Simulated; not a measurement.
# How long does CCSD(T) take for C4H6O?

C4H6O (SMILES C=CC=CO) has 11 atoms, and is taken here as neutral and with spin multiplicity 1. A run at the CCSD(T)/def2-TZVPP level (239 basis functions) needed 1.9 min, on 4 threads of an Arm Neoverse V1.

Neighbour distances: C–O 1.35 Å, C–C 1.33 to 1.44 Å, O–H 0.96 Å, C–H 1.08 to 1.09 Å. Single points, run with an electronic-structure code. Each one ran with 4 threads of an Arm Neoverse V1.

| Method | Basis | Energy (hartree) | Correlation energy (hartree) | HOMO–LUMO gap (eV) | Dipole (D) | Wall time | Notes |
| --- | --- | --- | --- | --- | --- | --- | --- |
| LDA | def2-TZVPP (239 functions) | −229.30990 | – | 3.75 | – | 1.1 s |  |
| revPBE-D4 | def2-TZVPP (239 functions) | −231.26477 | – | 3.80 | – | 1.8 s |  |
| B97M-V | def2-TZVPP (239 functions) | −231.28955 | – | 4.20 | – | 7.5 s |  |
| r²SCAN-D4 | def2-TZVPP (239 functions) | −231.17528 | – | 4.11 | 2.35 | 3.9 s | also forces |
| HSE06-D4 | def2-TZVPP (239 functions) | −231.02610 | – | 4.96 | – | 2.4 s |  |
| PBE0-D4 | def2-TZVPP (239 functions) | −231.03890 | – | 5.72 | – | 2.1 s |  |
| r²SCAN0-D4 | def2-TZVPP (239 functions) | −231.14516 | – | 5.93 | – | 3.7 s |  |
| B2PLYP | def2-TZVPP (239 functions) | −231.11434 | – | – | – | 4.5 s | 5 frozen orbitals |
| MP2 | def2-QZVPP (465 functions) | −230.82777 | −0.94255 | – | – | 20 s | 5 frozen orbitals |
| RPA@PBE | def2-TZVPP (239 functions) | −231.24453 | −1.42198 | – | – | 4.2 s | 5 frozen orbitals |
| CCSD(T) | def2-TZVPP (239 functions) | −230.82986 | −0.95528 | – | – | 1.9 min | 5 frozen orbitals |

At the same numerical settings on the same kind of machine, B2PLYP/def2-TZVPP took about 4.1 times as long as LDA/def2-TZVPP, RPA@PBE/def2-TZVPP about 3.8 times and CCSD(T)/def2-TZVPP about 100 times. No ratio to LDA/def2-TZVPP is drawn for r²SCAN-D4/def2-TZVPP or MP2/def2-QZVPP, since the runs differ in settings.

Neighbour distances at the start: C–O 1.35 Å, C–C 1.33 to 1.44 Å, O–H 0.97 Å, C–H 1.08 to 1.09 Å. Geometry optimisation, run with an electronic-structure code. Settings: def2-TZVP (191 functions). PBE0-D4 took 21 s on one NVIDIA H100 GPU and 2 threads of an AMD EPYC 7R13 (Zen 3). Result: energy −231.03665 hartree, dipole 0.60 D.

The CCSD(T)/def2-TZVPP run was launched with `dft run in.yaml --threads 4 --pin off --events-out ev --progress --plain --max-ram 10444MiB`.

Each time is the wall time of a single run on a host shared with other jobs, which makes it rough. Other jobs may have used the GPU too. The program was a development build of December 2026, and later builds may differ in speed. Unless noted, its times include a search for a lower state from other starts. Results belong to these settings; their convergence is not shown here.
